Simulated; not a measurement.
# What HF and r²SCAN cost for C5H6Cl2Si

C5H6Cl2Si (SMILES C=C1C=C(CCl)[SiH]1Cl) has 14 atoms, and is taken here as neutral and with spin multiplicity 1. A run at the r²SCAN-D4/def2-SVP level (154 basis functions) needed 2.4 s, on 4 threads of an Arm Neoverse V2.

Neighbour distances include: Si–Cl 2.01 Å, C–Cl 1.80 Å, Si–C 1.91 Å, C–C 1.33 to 1.48 Å. Single points, computed with an electronic-structure code. Each one ran with 4 threads of an Arm Neoverse V2.
- r²SCAN-D4 (def2-SVP, 154 functions; no search from other starts): 2.4 s; energy −1403.30576 hartree
- HF (STO-3G, 58 functions): 0.24 s; energy −1385.26132 hartree

No ratio is drawn from the two times, since the runs differ in settings.

The r²SCAN-D4/def2-SVP run was launched with `dft run input.yaml --threads 4 --pin off --max-ram 7830MiB --events-out events.jsonl --progress --plain --runs-dir runs`.

Each time is the wall time of a single run on a host shared with other jobs, which makes it rough. The times of the program are those of a development build of December 2026. Unless noted, its times include a search for a lower state from other starts. Results belong to these settings; their convergence is not shown here.
